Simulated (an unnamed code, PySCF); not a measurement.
# C3H9PSi at 3 levels of theory: results, times and hardware

C3H9PSi (SMILES [SiH3]C1CCP1) has 14 atoms, and is taken here as neutral and with spin multiplicity 1.

Neighbour distances include: C–P 1.87 to 1.88 Å, Si–C 1.90 Å, C–C 1.53 to 1.54 Å, P–H 1.41 Å. Single points, computed with the unnamed code. Each run used 2 threads of an Intel Xeon at 2.7 GHz.
- r²SCAN-D4 (def2-SVP, 123 functions; no search from other starts): 3.3 s; energy −750.13203 hartree
- HF (STO-3G, 42 functions): 0.45 s; energy −739.98072 hartree

No cost ratio is given, since the runs differ in settings.

Another geometry was used too. Neighbour distances include: C–P 1.80 to 1.98 Å, Si–C 1.90 Å, C–C 1.51 Å, P–H 1.54 Å. TDDFT calculation with polarisability, computed with PySCF 2.14.0 (with in-house routines). Settings: def2-SVPD (180 functions); density fitting; CAM-B3LYP (5 singlets and 2 triplets). Result: lowest singlet excitation 5.60 eV, HOMO–LUMO gap 8.91 eV.

The r²SCAN-D4/def2-SVP run was launched with `dft run input.yaml --threads 2 --pin off --max-ram 4350MiB --events-out events.jsonl --progress --plain --runs-dir runs`.

Times are wall-clock times, each measured once on a host shared with other jobs, which makes it rough. The times of the unnamed code are those of a development build of December 2026. Unless noted, its times include a search for a lower state from other starts. The results hold for the settings shown, and need not be converged.
